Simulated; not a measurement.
# The cost of calculations on GaSiN

GaSiN has 3 atoms, and is taken here as neutral and with spin multiplicity 3, which need not be its ground state. A run at the RPA@PBE/cc-pVDZ level (59 basis functions) finished in 12 s, on 1 thread of an AMD EPYC 7R13 (Zen 3). Every run below took under five minutes.

Neighbour distances: Ga–Si 2.64 Å, Si–N 1.57 Å. Single points, run with an electronic-structure code. Settings: cc-pVDZ (59 functions); unrestricted. Each one ran with 1 thread of an AMD EPYC 7R13 (Zen 3).

| Method | Energy (hartree) | Correlation energy (hartree) | Dipole (D) | Wall time | Notes |
| --- | --- | --- | --- | --- | --- |
| PBE | −2268.42253 | – | – | 7.5 s |  |
| r²SCAN | −2268.84142 | – | 3.96 | 24 s | also forces |
| HF | −2266.46719 | – | – | 8.5 s |  |
| B3LYP | −2268.97909 | – | – | 13 s |  |
| ωB97M-V | −2268.77098 | – | 2.94 | 59 s | also forces |
| ωB97X-V | −2268.64321 | – | – | 32 s |  |
| B2PLYP | −2268.31564 | – | – | 16 s | 20 frozen orbitals |
| RPA@PBE | −2266.88554 | −0.50218 | – | 12 s | 20 frozen orbitals |

No ratio to PBE is drawn for the higher levels, because of different settings or searches for a lower state. ⟨S²⟩ of the unrestricted determinant reaches 2.35, against 2.00 for a pure spin state.

The RPA@PBE run was launched with `dft run in.yaml --threads 1 --pin off --events-out ev --progress --plain --max-ram 4096MiB --backend cpu`.

Times are wall-clock times, each measured once on a host shared with other jobs, which makes it rough. The program was a development build of December 2026, and later builds may differ in speed. Unless noted, its times include a search for a lower state from other starts. Results belong to these settings; their convergence is not shown here.
